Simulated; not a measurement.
# How long does CCSD(T) take for AlBH3O?

AlBH3O (SMILES O[B][AlH2]) has 6 atoms, and is taken here as neutral and with spin multiplicity 2. A run at the CCSD(T)/def2-TZVPP level (146 basis functions) took 40 s, on 2 threads of an Arm Neoverse V2.

Neighbour distances: Al–B 2.02 Å, B–O 1.31 Å, Al–H 1.58 Å, O–H 0.96 Å. Single points, run with an electronic-structure code. Settings: def2-TZVPP (146 functions); unrestricted. Each run used 2 threads of an Arm Neoverse V2.

| Method | Energy (hartree) | Correlation energy (hartree) | Wall time | Notes |
| --- | --- | --- | --- | --- |
| PBE-D4 | −344.05593 | – | 2.0 s |  |
| r²SCAN-D4 | −344.23442 | – | 5.5 s |  |
| B3LYP-D4 | −344.35284 | – | 3.1 s |  |
| PBE0-D4 | −344.08422 | – | 3.0 s |  |
| ωB97M-V | −344.25573 | – | 10 s |  |
| CCSD(T) | −343.67585 | −0.43877 | 40 s | 7 frozen orbitals |

No ratio to PBE-D4 is drawn for the higher levels, because of different settings or searches for a lower state.

The CCSD(T) run was launched with `dft run in.yaml --threads 2 --pin off --events-out ev --progress --plain --max-ram 4352MiB`.

Each time is the wall time of a single run on a host shared with other jobs, which makes it rough. The program was a development build of December 2026, and later builds may differ in speed. Unless noted, its times include a search for a lower state from other starts. The results hold for the settings shown, and need not be converged.
